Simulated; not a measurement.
How long does r²SCAN take for Si4NH9?

Si4NH9 (SMILES [SiH3]N=[Si]([SiH3])[SiH3]) has 14 atoms, and is taken here as neutral and with spin multiplicity 1. A run at the r²SCAN-D4/def2-SVP level (131 basis functions) finished in 3.6 s, on 2 threads of an Arm Neoverse V2. Every run below took under ten seconds.

Neighbour distances: Si–Si 2.32 to 2.33 Å, Si–N 1.62 to 1.71 Å, Si–H 1.46 to 1.47 Å. Single points, computed with an electronic-structure code. Each run used 2 threads of an Arm Neoverse V2.

Method     Basis                     Energy (hartree)  HOMO–LUMO gap (eV)  Wall time  Notes
r²SCAN-D4  def2-SVP (131 functions)  −1217.56070       2.51                3.6 s      no search from other starts
HF         STO-3G (50 functions)     −1201.35630       –                   0.28 s

No cost ratio is given, since the runs differ in settings.

The r²SCAN-D4/def2-SVP run was launched with:
    dft run input.yaml --threads 2 --pin off --max-ram 4350MiB --events-out events.jsonl --progress --plain --runs-dir runs

Each time is the wall time of a single run on a shared host, where other jobs can slow it. The program was a development build of December 2026, and later builds may differ in speed. Unless noted, its times include a search for a lower state from other starts. The results hold for the settings shown, and need not be converged.
